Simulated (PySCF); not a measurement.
# The cost of calculations on C6H11N

C6H11N (SMILES C1CC(C2CN2)C1) has 18 atoms, and is taken here as neutral and with spin multiplicity 1. An NMR calculation at the PBE0/pcSseg-1 level (174 basis functions) finished in 17 s in PySCF, on 1 thread of an AMD EPYC 9R14 (Zen 4). Every run below took under a minute.

Neighbour distances: C–N 1.45 Å, C–C 1.48 to 1.54 Å, N–H 1.02 Å, C–H 1.08 to 1.09 Å. NMR calculations, computed with PySCF 2.14.0 (with in-house routines). Settings: density fitting. Each one ran with 1 thread of an AMD EPYC 9R14 (Zen 4).
- CAM-B3LYP (pcSseg-1, 174 functions; continuum solvent, tetrahydrofuran; also field gradients): 29 s; mean C shielding 156.7 ppm, mean H shielding 30.12 ppm, HOMO–LUMO gap 10.64 eV
- PBE0 (pcSseg-1, 174 functions; also field gradients): 17 s; mean C shielding 157.9 ppm, mean H shielding 30.15 ppm, HOMO–LUMO gap 7.99 eV
- WP04 (MINI, 46 functions; also fields on a grid): 7.8 s; mean C shielding 187.3 ppm, mean H shielding 28.54 ppm, HOMO–LUMO gap 8.66 eV

No ratio to CAM-B3LYP/pcSseg-1 is drawn for PBE0/pcSseg-1 or WP04/MINI, since the runs differ in settings.

Times are wall-clock times, each measured once on a shared host, where other jobs can slow it. The results hold for the settings shown, and need not be converged.
